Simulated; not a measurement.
# The cost of calculations on Na4O3

Na4O3 has 7 atoms, and is taken here with a charge of −1 and with spin multiplicity 2. A run at the CCSD(T)/def2-SVPD level (141 basis functions) finished in 6.3 min, on 4 threads of an Arm Neoverse V2, building on an earlier run. Every run below took under ten minutes.

Neighbour distances: Na–Na 2.84 to 3.77 Å, Na–O 2.13 to 2.44 Å, O–O 1.36 Å. Single points, computed with an electronic-structure code. Settings: unrestricted; no search from other starts. Each run used 4 threads of an Arm Neoverse V2.

| Method | Basis | Energy (hartree) | Correlation energy (hartree) | Wall time | Notes |
| --- | --- | --- | --- | --- | --- |
| PBE-D4 | def2-TZVPD (260 functions) | −874.31278 | – | 16 s | started from an earlier run; also forces |
| revPBE-D4 | def2-TZVPD (260 functions) | −874.76833 | – | 15 s | started from an earlier run |
| r²SCAN-D4 | def2-TZVPD (260 functions) | −874.76231 | – | 55 s | started from an earlier run |
| HF | STO-3G (51 functions) | −860.22344 | – | 0.40 s |  |
| PBE0-D4 | def2-TZVPD (260 functions) | −874.33638 | – | 39 s | started from an earlier run |
| r²SCANh-D4 | def2-TZVPD (260 functions) | −874.72894 | – | 64 s | started from an earlier run |
| ωB97X-V | def2-TZVPD (260 functions) | −874.75058 | – | 65 s | started from an earlier run |
| MP2 | def2-TZVPD (260 functions) | −873.53614 | −1.43017 | 18 s | 7 frozen orbitals; started from an earlier run |
| CCSD(T) | def2-SVPD (141 functions) | −872.29793 | −0.68523 | 6.3 min | 7 frozen orbitals; started from an earlier run |

No ratio to PBE-D4/def2-TZVPD is drawn for the higher levels, since the runs differ in settings. The highest filled level lies above zero in at least one run, where the extra charge is then held only by the finite basis. ⟨S²⟩ of the unrestricted determinant reaches 1.73, against 0.75 for a pure spin state.

The CCSD(T)/def2-SVPD run was launched with `dft run in.yaml --threads 4 --pin off --events-out ev --progress --plain --max-ram 4787MiB`.

Times are wall-clock times, each measured once on a shared host, where other jobs can slow it. The program was a development build of December 2026, and later builds may differ in speed. The results hold for the settings shown, and need not be converged.
